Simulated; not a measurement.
# The cost of calculations on C8H8O

C8H8O (SMILES c1ccc(C2CO2)cc1) has 17 atoms, and is taken here as neutral and with spin multiplicity 1. A geometry optimisation at the PBE0-D4/def2-TZVP level (327 basis functions) finished in 2.6 min, on 4 threads of an Arm Neoverse N1. Every run below took under five minutes.

Neighbour distances at the start: C–O 1.42 to 1.43 Å, C–C 1.40 to 1.49 Å, C–H 1.10 to 1.11 Å. Geometry optimisations, computed with an electronic-structure code.

| Method | Basis | Energy (hartree) | Dipole (D) | Wall time | Hardware |
| --- | --- | --- | --- | --- | --- |
| PBE-D4 | def2-SVP (166 functions) | −384.10749 | 1.59 | 14 s | 4 threads, Intel Xeon Platinum 8259CL (Cascade Lake) |
| HF | 6-31G* (151 functions) | −382.42159 | 2.08 | 45 s | 4 threads, Intel Xeon Platinum 8259CL (Cascade Lake) |
| PBE0-D4 | def2-TZVP (327 functions) | −384.55163 | 1.68 | 2.6 min | 4 threads, Arm Neoverse N1 |

No ratio to PBE-D4/def2-SVP is drawn for PBE0-D4/def2-TZVP, since the runs differ in hardware and settings.

The PBE0-D4/def2-TZVP run was launched with `dft run input.yaml --threads 4 --pin off --max-ram 10240MiB --backend cpu --events-out ev --progress --plain --runs-dir out`.

Each time is the wall time of a single run on a shared host, where other jobs can slow it. The times of the program are those of a development build of December 2026. Unless noted, its times include a search for a lower state from other starts. Results belong to these settings; their convergence is not shown here.
